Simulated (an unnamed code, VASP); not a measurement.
Timings for TlAlN2: LDA and r²SCAN

The system is a crystal of composition TlAlN2. A relaxation of cell and atoms at the r²SCAN level (4 atoms, 6×6×4 k mesh) needed 40 s in the unnamed code, on 1 thread of an Arm Neoverse V1.

Starting cell: 4 atoms, space group P3m1, edges of 3.262, 3.262 and 5.285 Å, angles of 90°, 90° and 120°, 12.18 Å³ per atom. Relaxation of cell and atoms, run with the unnamed code. Settings: plane waves to 500 eV with PAW; a 6×6×4 k mesh; no spin polarisation. r²SCAN took 40 s on 1 thread of an Arm Neoverse V1. Result: relaxed volume 13.67 Å³/atom, no gap.

Starting cell: 4 atoms, space group P3m1, edges of 3.237, 3.237 and 5.243 Å, angles of 90°, 90° and 120°, 11.90 Å³ per atom. Relaxation of cell and atoms, computed with VASP 6.6.1. Settings: plane waves to 600 eV with PAW (Al, N, Tl_d); a 6×6×4 k mesh; no spin polarisation; LDA. Result: relaxed volume 13.28 Å³/atom, no gap.

A busy host probably lengthened the run of LDA.

The r²SCAN run was launched with:
    dft run input.yaml --threads 1 --pin off --max-ram 2560MiB --backend cpu --events-out ev --progress --plain --runs-dir out

Each time is the wall time of a single run on a shared host, where other jobs can slow it. The times of the unnamed code are those of a development build of December 2026. The results hold for the settings shown, and need not be converged.
